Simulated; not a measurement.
# The cost of calculations on C4H9Br

C4H9Br has 14 atoms, and is taken here with a charge of −1 and with spin multiplicity 2. A run at the ωB97M-V/def2-TZVP level (226 basis functions) finished in 4.2 min, on 2 threads of an AMD EPYC 7R13 (Zen 3).

Neighbour distances: C–Br 1.97 Å, C–C 1.51 to 1.52 Å, C–H 1.09 to 1.10 Å. Single point with forces, computed with an electronic-structure code. Settings: def2-TZVP (226 functions); unrestricted. ωB97M-V took 4.2 min on 2 threads of an AMD EPYC 7R13 (Zen 3). Result: energy −2731.74816 hartree.

Another geometry was used too. Neighbour distances: C–Br 1.92 Å, C–C 1.49 to 1.50 Å, C–H 1.06 to 1.18 Å. The geometry need not be a minimum. Single point with forces, run with an electronic-structure code. Settings: ANO-RCC-VTZP (289 functions); restricted open-shell; scalar-relativistic. ωB97X took 21 s on one NVIDIA H100 GPU and 2 threads of an AMD EPYC 7R13 (Zen 3). Result: energy −2764.23510 hartree.

The ωB97M-V/def2-TZVP run was launched with `dft run in.yaml --threads 2 --pin off --events-out ev --progress --plain --max-ram 22528MiB --backend cpu`.

Times are wall-clock times, each measured once on a host shared with other jobs, which makes it rough. Other jobs may have used the GPU too. The program was a development build of December 2026, and later builds may differ in speed. Unless noted, its times include a search for a lower state from other starts. Results belong to these settings; their convergence is not shown here.
